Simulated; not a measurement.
# AlSi8O16 at 4 levels of theory: results, times and hardware

The system is a supercell of composition AlSi8O16. A run at the HSE06 level (25 atoms, 1×1×1 shifted k mesh) took 35 s, on 8 threads of an Arm Neoverse V1, building on an earlier run. Every run below took under a minute.

Cell: 25 atoms, edges of 8.726, 8.726 and 7.186 Å, angles of 65.7°, 65.7° and 48.6°, 14.65 Å³ per atom. Single points with forces, run with an electronic-structure code. Settings: a 1×1×1 shifted k mesh; spin-polarised; total moment held.

| Method | Basis | Gap (eV) | Largest force (eV/Å) | Net moment (μB) | Wall time | Hardware | Notes |
| --- | --- | --- | --- | --- | --- | --- | --- |
| LDA | PAW (an earlier set), 420 eV | 0.60 | 0.414 | 1.00 | 2.9 s | 1 × NVIDIA H100 + 2 threads, AMD EPYC 7R13 (Zen 3) |  |
| PBE | PAW (an earlier set), 550 eV | 0.96 | 0.011 | 1.00 | 1.8 s | 1 × NVIDIA H100 + 2 threads, AMD EPYC 7R13 (Zen 3) |  |
| r²SCAN | PAW (an earlier set), 500 eV | 1.50 | 0.360 | 1.00 | 4.2 s | 1 × NVIDIA H100 + 2 threads, AMD EPYC 7R13 (Zen 3) |  |
| HSE06 | PAW (an earlier set), 420 eV | 1.99 | 0.428 | 1.00 | 35 s | 8 threads, Arm Neoverse V1 | started from an earlier run; also populations, field gradients and analysis of states |
| HSE06 | PAW (an earlier set), 420 eV | 1.99 | 0.428 | 1.00 | 16 s | 1 × NVIDIA H100 + 2 threads, AMD EPYC 7R13 (Zen 3) | started from an earlier run; also populations, field gradients and analysis of states |

No ratio to PBE is drawn for r²SCAN, HSE06 (CPU) or HSE06 (GPU), since the runs differ in hardware or settings. From LDA to HSE06 (CPU) the gap goes from 0.60 to 1.99 eV.

The HSE06 (CPU) run was launched with `dft run input.yaml --threads 8 --pin off --max-ram 19783MiB --backend cpu --events-out ev --progress --plain --runs-dir out`.

Each time is the wall time of a single run on a host shared with other jobs, which makes it rough. Other jobs may have used the GPU too. The times of the program are those of a development build of December 2026. With spin, its times can include a search for a lower state. Gaps lie between the cell's highest filled and lowest empty level on the k mesh. The 1×1×1 mesh is coarse, and a denser one would cost more. The results hold for the settings shown, and need not be converged.
